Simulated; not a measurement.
NbN3H5F: results and run times by method

NbN3H5F (SMILES [NH]=[Nb]([NH2])([NH2])[F]) has 10 atoms, and is taken here as neutral and with spin multiplicity 1. A run at the CCSD(T)/def2-TZVPP level (250 basis functions) finished in 5.7 min, on 4 threads of an Arm Neoverse V1. Every run below took under ten minutes.

Neighbour distances: Nb–F 1.90 Å, Nb–N 1.75 to 1.97 Å, N–H 1.01 Å. Single points, run with an electronic-structure code. Settings: core potential. Each run used 4 threads of an Arm Neoverse V1.

Method     Basis                       Energy (hartree)  Correlation energy (hartree)  HOMO–LUMO gap (eV)  Dipole (D)  Wall time  Notes
BLYP-D4    def2-TZVPP (250 functions)  −324.33916        –                             4.61                –           2.4 s
revPBE-D4  def2-TZVPP (250 functions)  −324.38523        –                             4.64                –           2.2 s
B97M-V     def2-TZVPP (250 functions)  −324.33424        –                             5.17                –           10 s
r²SCAN-D4  def2-TZVPP (250 functions)  −324.29857        –                             5.08                2.48        5.5 s      also forces
HSE06-D4   def2-TZVPP (250 functions)  −324.07914        –                             6.08                –           3.4 s
LC-ωPBE    def2-TZVPP (250 functions)  −324.23651        –                             11.75               –           3.0 s
PBE0-D4    def2-TZVPP (250 functions)  −324.09276        –                             6.87                –           3.2 s
PBE-QIDH   def2-TZVPP (250 functions)  −323.99305        –                             –                   –           7.0 s      4 frozen orbitals
MP2        def2-QZVPP (459 functions)  −323.84577        −1.49194                      –                   –           21 s       4 frozen orbitals
RPA@PBE    def2-TZVPP (250 functions)  −324.30316        −2.04795                      –                   –           7.0 s      4 frozen orbitals
CCSD(T)    def2-TZVPP (250 functions)  −323.76064        −1.42408                      –                   –           5.7 min    4 frozen orbitals

With matching settings and hardware, PBE-QIDH/def2-TZVPP took about 2.9 times as long as BLYP-D4/def2-TZVPP, RPA@PBE/def2-TZVPP about 2.9 times and CCSD(T)/def2-TZVPP about 140 times. No ratio to BLYP-D4/def2-TZVPP is drawn for r²SCAN-D4/def2-TZVPP or MP2/def2-QZVPP, since the runs differ in settings.

The CCSD(T)/def2-TZVPP run was launched with:
    dft run in.yaml --threads 4 --pin off --events-out ev --progress --plain --max-ram 10444MiB

Each time is the wall time of a single run on a shared host, where other jobs can slow it. The program was a development build of December 2026, and later builds may differ in speed. Unless noted, its times include a search for a lower state from other starts. The results hold for the settings shown, and need not be converged.
